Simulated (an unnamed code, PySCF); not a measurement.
# The cost of calculations on C4H10O2

C4H10O2 (SMILES COCCOC) has 16 atoms, and is taken here as neutral and with spin multiplicity 1. A run at the CCSD(T)/def2-TZVPP level (326 basis functions) took 9.0 s in the unnamed code, on one NVIDIA H100 GPU and 2 threads of an AMD EPYC 7R13 (Zen 3).

Neighbour distances: C–O 1.40 to 1.41 Å, C–C 1.51 Å, C–H 1.09 to 1.10 Å. Single points, run with the unnamed code. Each one ran with one NVIDIA H100 GPU and 2 threads of an AMD EPYC 7R13 (Zen 3).

| Method | Basis | Energy (hartree) | Correlation energy (hartree) | HOMO–LUMO gap (eV) | Dipole (D) | Wall time | Notes |
| --- | --- | --- | --- | --- | --- | --- | --- |
| LDA | def2-TZVPP (326 functions) | −306.40457 | – | 6.01 | – | 4.1 s |  |
| revPBE-D4 | def2-TZVPP (326 functions) | −308.91244 | – | 6.15 | – | 5.0 s |  |
| B97M-V | def2-TZVPP (326 functions) | −308.93442 | – | 6.76 | – | 4.6 s |  |
| r²SCAN-D4 | def2-TZVPP (326 functions) | −308.80545 | – | 7.11 | 1.42 | 6.5 s | also forces |
| HSE06-D4 | def2-TZVPP (326 functions) | −308.61359 | – | 7.72 | – | 3.9 s |  |
| PBE0-D4 | def2-TZVPP (326 functions) | −308.63090 | – | 8.49 | – | 2.4 s |  |
| r²SCANh-D4 | def2-TZVPP (326 functions) | −308.79078 | – | 7.95 | – | 3.6 s |  |
| PBE-QIDH | def2-TZVPP (326 functions) | −308.58065 | – | – | – | 4.3 s | 6 frozen orbitals |
| MP2 | def2-QZVPP (642 functions) | −308.37479 | −1.25332 | – | – | 7.0 s | 6 frozen orbitals |
| RPA@PBE | def2-TZVPP (326 functions) | −308.94599 | −1.90539 | – | – | 8.0 s | 6 frozen orbitals |
| CCSD(T) | def2-TZVPP (326 functions) | −308.37425 | −1.26747 | – | – | 9.0 s | 6 frozen orbitals |

No ratio to LDA/def2-TZVPP is drawn for the higher levels, because of different settings or a GPU on a shared host.

Another geometry was used too. Neighbour distances: C–O 1.39 Å, C–C 1.51 Å, C–H 1.10 to 1.11 Å. NMR calculations, run with PySCF 2.14.0 (with in-house routines). Settings: pcSseg-1 (152 functions); density fitting. Each one ran with 1 thread of an Arm Neoverse V2.

| Method | Mean C shielding (ppm) | Mean H shielding (ppm) | HOMO–LUMO gap (eV) |
| --- | --- | --- | --- |
| KT2 | 115.7 | 27.82 | 6.63 |
| PBE0 | 118.1 | 28.00 | 9.01 |

The CCSD(T)/def2-TZVPP run was launched with `dft run in.yaml --threads 2 --pin off --events-out ev --progress --plain --max-ram 32768MiB --backend cuda --devices 0, --max-vram 18GiB`.

Times are wall-clock times, each measured once on a shared host, where other jobs can slow it. Other jobs may have used the GPU too. The times of the unnamed code are those of a development build of December 2026. Unless noted, its times include a search for a lower state from other starts. Results belong to these settings; their convergence is not shown here.
